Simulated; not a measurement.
# NHTeO at 3 levels of theory: results, times and hardware

NHTeO (SMILES O=N[TeH]) has 4 atoms, and is taken here as neutral and with spin multiplicity 1. A run at the CCSD(T)/def2-TZVPP level (126 basis functions) took 52 s, on 1 thread of an Intel Xeon at 2.5 GHz (Skylake/Cascade Lake).

Neighbour distances: N–Te 2.30 Å, N–O 1.15 Å, Te–H 1.66 Å. Single points, computed with an electronic-structure code. Settings: core potential. Each run used 1 thread of an Intel Xeon at 2.5 GHz (Skylake/Cascade Lake).

| Method | Basis | Energy (hartree) | Correlation energy (hartree) | HOMO–LUMO gap (eV) | Dipole (D) | Wall time | Notes |
| --- | --- | --- | --- | --- | --- | --- | --- |
| PBE0 | def2-TZVPD (145 functions) | −398.43922 | – | 3.69 | 0.04 | 6.0 s | also forces |
| CCSD(T) | def2-TZVPP (126 functions) | −397.75831 | −0.92417 | – | – | 52 s | 6 frozen orbitals |

No ratio is drawn from the two times, since the runs differ in settings.

Another geometry was used too. Neighbour distances: N–Te 2.04 Å, N–O 1.20 Å, Te–H 1.64 Å. Single point, computed with an electronic-structure code. Settings: def2-SVP (59 functions); no search from other starts; core potential. r²SCAN-D4 took 1.8 s on 1 thread of an Intel Xeon at 2.5 GHz (Skylake/Cascade Lake). Result: energy −398.43435 hartree.

The CCSD(T)/def2-TZVPP run was launched with `dft run input.yaml --threads 1 --pin off --max-ram 2610MiB --events-out events.jsonl --progress --plain --runs-dir runs`.

Times are wall-clock times, each measured once on a host shared with other jobs, which makes it rough. The program was a development build of December 2026, and later builds may differ in speed. Unless noted, its times include a search for a lower state from other starts. Results belong to these settings; their convergence is not shown here.
